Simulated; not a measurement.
# C4H9Cl: results and run times by method

C4H9Cl has 14 atoms, and is taken here with a charge of +1 and with spin multiplicity 2. A run at the B2PLYP/def2-TZVP level (215 basis functions) took 68 s, on 4 threads of an Intel Xeon at 2.7 GHz. Every run below took under five minutes.

Neighbour distances: C–Cl 1.79 Å, C–C 1.52 Å, C–H 1.09 to 1.10 Å. Single points with forces, computed with an electronic-structure code. Settings: unrestricted. Each run used 4 threads of an Intel Xeon at 2.7 GHz.

| Method | Basis | Energy (hartree) | Wall time | Notes |
| --- | --- | --- | --- | --- |
| r²SCAN | def2-mTZVP (125 functions) | −617.58307 | 36 s |  |
| B2PLYP | def2-TZVP (215 functions) | −617.43634 | 68 s | 9 frozen orbitals |

No cost ratio is given, since the runs differ in settings.

The B2PLYP/def2-TZVP run was launched with `dft run in.yaml --threads 4 --pin off --events-out ev --progress --plain --max-ram 10444MiB`.

Each time is the wall time of a single run on a shared host, where other jobs can slow it. The times of the program are those of a development build of December 2026. Unless noted, its times include a search for a lower state from other starts. The results hold for the settings shown, and need not be converged.
